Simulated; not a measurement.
# Timings for CsLuF4: PBEsol and r²SCAN

The system is a crystal of composition CsLuF4. A relaxation of cell and atoms at the r²SCAN+rVV10 level (6 atoms, 8×8×8 k mesh) took 3.5 min, on 2 threads of an Arm Neoverse V1. Every run below took under five minutes.

Starting cell: 6 atoms, space group R-3m, edges of 8.028, 8.028 and 8.029 Å, angles of 151.4°, 151.4° and 28.6°, 17.50 Å³ per atom. Relaxation of cell and atoms, run with an electronic-structure code. Settings: plane waves to 500 eV with PAW; an 8×8×8 k mesh; no spin polarisation. r²SCAN+rVV10 took 3.5 min on 2 threads of an Arm Neoverse V1. Result: relaxed volume 17.42 Å³/atom, gap 6.81 eV.

Starting cell: 6 atoms, space group P1, edges of 7.978, 7.949 and 7.934 Å, angles of 151.2°, 151.3° and 28.9°, 17.20 Å³ per atom. Relaxation of cell and atoms, computed with an electronic-structure code. Settings: plane waves to 420 eV with PAW; a 6×6×6 k mesh; no spin polarisation. PBEsol took 4.1 min on 2 threads of an Arm Neoverse V1. Result: relaxed volume 17.50 Å³/atom, gap 6.26 eV.

The r²SCAN+rVV10 run was launched with `dft run input.yaml --threads 2 --pin off --max-ram 2211MiB --backend cpu --events-out ev --progress --plain --runs-dir out`.

Each time is the wall time of a single run on a host shared with other jobs, which makes it rough. The program was a development build of December 2026, and later builds may differ in speed. Gaps are read on the k mesh, which can miss the band edges. Results belong to these settings; their convergence is not shown here.
